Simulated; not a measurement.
# Ba6O5: results and run times by method

Ba6O5 has 11 atoms, and is taken here as neutral and with spin multiplicity 1. A run at the MP2/def2-SVP level (250 basis functions) finished in 13 s, on 4 threads of an Arm Neoverse V1, building on an earlier run. Every run below took under a minute.

Neighbour distances: Ba–Ba 3.72 to 4.20 Å, Ba–O 2.33 to 2.47 Å. Single points, computed with an electronic-structure code. Settings: no search from other starts; core potential; started from an earlier run. Each one ran with 4 threads of an Arm Neoverse V1.

| Method | Basis | Energy (hartree) | Correlation energy (hartree) | HOMO–LUMO gap (eV) | Wall time | Notes |
| --- | --- | --- | --- | --- | --- | --- |
| PBE-D4 | def2-TZVP (395 functions) | −529.60523 | – | 0.71 | 17 s |  |
| r²SCAN-D4 | def2-TZVP (395 functions) | −529.73217 | – | 0.70 | 35 s |  |
| HSE06-D4 | def2-TZVP (395 functions) | −529.39974 | – | 0.74 | 29 s |  |
| PBE0-D4 | def2-TZVP (395 functions) | −529.42119 | – | 1.25 | 37 s |  |
| MP2 | def2-SVP (250 functions) | −526.81831 | −1.79723 | – | 13 s | 5 frozen orbitals |

No ratio to PBE-D4/def2-TZVP is drawn for the higher levels, because of different settings or a start from an earlier run.

The MP2/def2-SVP run was launched with `dft run in.yaml --threads 4 --pin off --events-out ev --progress --plain --max-ram 6963MiB`.

Times are wall-clock times, each measured once on a shared host, where other jobs can slow it. The times of the program are those of a development build of December 2026. The results hold for the settings shown, and need not be converged.
